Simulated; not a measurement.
# What PBE and r²SCAN cost for Cu2H

The system is a crystal of composition Cu2H. A relaxation of cell and atoms at the r²SCAN level (3 atoms, 18×18×10 k mesh) needed 2.5 min, on 1 thread of an Arm Neoverse V1. Every run below took under five minutes.

Starting cell: 3 atoms, space group P-3m1, edges of 2.638, 2.638 and 4.393 Å, angles of 90°, 90° and 120°, 8.83 Å³ per atom. Relaxations of cell and atoms, computed with an electronic-structure code. Settings: an 18×18×10 k mesh; no spin polarisation. Hardware for each run: 1 thread of an Arm Neoverse V1.
- PBE-D3(BJ) (plane waves to 420 eV with PAW): 58 s; relaxed volume 8.35 Å³/atom, no gap
- PBEsol (plane waves to 420 eV with PAW): 58 s; relaxed volume 8.38 Å³/atom, no gap
- r²SCAN (plane waves to 500 eV with PAW; also fields on a grid): 2.5 min; relaxed volume 8.50 Å³/atom, no gap

No ratio to PBE-D3(BJ) is drawn for r²SCAN, since the runs differ in settings.

The r²SCAN run was launched with `dft run input.yaml --threads 1 --pin off --max-ram 2560MiB --backend cpu --events-out ev --progress --plain --runs-dir out`.

Times are wall-clock times, each measured once on a shared host, where other jobs can slow it. The program was a development build of December 2026, and later builds may differ in speed. The results hold for the settings shown, and need not be converged.
